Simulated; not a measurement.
# How long does HSE06 take for Ge65?

The system is a supercell of composition Ge65 with a charge of +1 per cell. A run at the HSE06 level (65 atoms, 1×1×1 shifted k mesh) needed 84 s, on one NVIDIA GB200 GPU and 8 threads of an Arm Neoverse V2. Every run below took under five minutes.

Cell: 65 atoms, edges of 11.351 Å, angles of 90°, 22.50 Å³ per atom. Single point with forces, populations and analysis of states, run with an electronic-structure code. Settings: plane waves to 420 eV with PAW; a 1×1×1 shifted k mesh; spin-polarised; symmetry off. HSE06 took 84 s on one NVIDIA GB200 GPU and 8 threads of an Arm Neoverse V2. Result: largest force 0.128 eV/Å.

At one k point in this cell, the results of HSE06 may be off.

Starting cell: 65 atoms, edges of 11.351 Å, angles of 90°, 22.50 Å³ per atom. Its atoms' positions may differ from those above. Relaxation of the atoms, run with an electronic-structure code. Further output: populations. Settings: plane waves to 420 eV with PAW; a 1×1×1 shifted k mesh; spin-polarised; symmetry off. PBEsol took 14 s on one NVIDIA GB200 GPU and 8 threads of an Arm Neoverse V2. Result: gap 0.03 eV, net moment 0.56 μB.

The HSE06 run was launched with `dft run in.yaml --threads 8 --pin off --max-ram 118750MiB --runs-dir r --events-out ev --progress --plain --backend cuda --devices 0, --max-vram 170GiB`.

Each time is the wall time of a single run on a host shared with other jobs, which makes it rough. Other jobs may have used the GPU too. The program was a development build of December 2026, and later builds may differ in speed. With spin, its times can include a search for a lower state. Gaps lie between the cell's highest filled and lowest empty level on the k mesh. Results belong to these settings; their convergence is not shown here.
